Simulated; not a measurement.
KN2 at 2 levels of theory: results, times and hardware

KN2 (SMILES N#[N+][K]) has 3 atoms, and is taken here with a charge of +1 and with spin multiplicity 3, which need not be its ground state. A run at the CCSD(T)/def2-TZVPP level (95 basis functions) finished in 11 s, on 1 thread of an AMD EPYC 9R45 (Zen 5). Every run below took under a minute.

Neighbour distances: K–N 2.92 Å, N–N 1.27 Å. Single points, computed with an electronic-structure code. Settings: unrestricted. Each one ran with 1 thread of an AMD EPYC 9R45 (Zen 5).

Method   Basis                       Energy (hartree)  Correlation energy (hartree)  Wall time  Notes
PBE0     def2-TZVPD (110 functions)  −708.79942        –                             7.5 s      also forces
CCSD(T)  def2-TZVPP (95 functions)   −708.31658        −0.51040                      11 s       7 frozen orbitals

No ratio is drawn from the two times, since the runs differ in settings. ⟨S²⟩ of the unrestricted determinant reaches 2.30, against 2.00 for a pure spin state. The T1 diagnostic reaches 0.050, so coupled cluster is less dependable here than usual.

The CCSD(T)/def2-TZVPP run was launched with:
    dft run input.yaml --threads 1 --pin off --max-ram 2610MiB --events-out events.jsonl --progress --plain --runs-dir runs

Each time is the wall time of a single run on a host shared with other jobs, which makes it rough. The times of the program are those of a development build of December 2026. Unless noted, its times include a search for a lower state from other starts. Results belong to these settings; their convergence is not shown here.
